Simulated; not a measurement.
Timings for BaO6: PBE and r²SCAN

The system is a crystal of composition BaO6. A run at the r²SCAN level (14 atoms, 6×6×4 k mesh) needed 2.2 min, on 1 thread of an Intel Xeon Platinum 8488C (Sapphire Rapids). Every run below took under five minutes.

Cell: 14 atoms, space group C2/c, edges of 5.686, 5.686 and 8.046 Å, angles of 92.2°, 92.2° and 67.8°, 17.19 Å³ per atom. Single points with forces, stress and populations, run with an electronic-structure code.

Method  Basis        k mesh  Gap (eV)  Pressure (GPa)  Largest force (eV/Å)  Net moment (μB)  Wall time  Hardware                                               Notes
PBE     PAW, 420 eV  4×4×2   none      −1.2            0.630                 8.00             57 s       1 thread, Arm Neoverse V2                              spin-polarised
r²SCAN  PAW, 500 eV  6×6×4   none      −4.8            1.420                 –                2.2 min    1 thread, Intel Xeon Platinum 8488C (Sapphire Rapids)  no spin polarisation; also fields on a grid and field gradients

No ratio is drawn from the two times, since the runs differ in hardware and settings. The forces show that the atoms are well away from equilibrium.

The r²SCAN run was launched with:
    dft run input.yaml --threads 1 --pin off --max-ram 2560MiB --backend cpu --events-out ev --progress --plain --runs-dir out

Each time is the wall time of a single run on a shared host, where other jobs can slow it. The program was a development build of December 2026, and later builds may differ in speed. The results hold for the settings shown, and need not be converged.
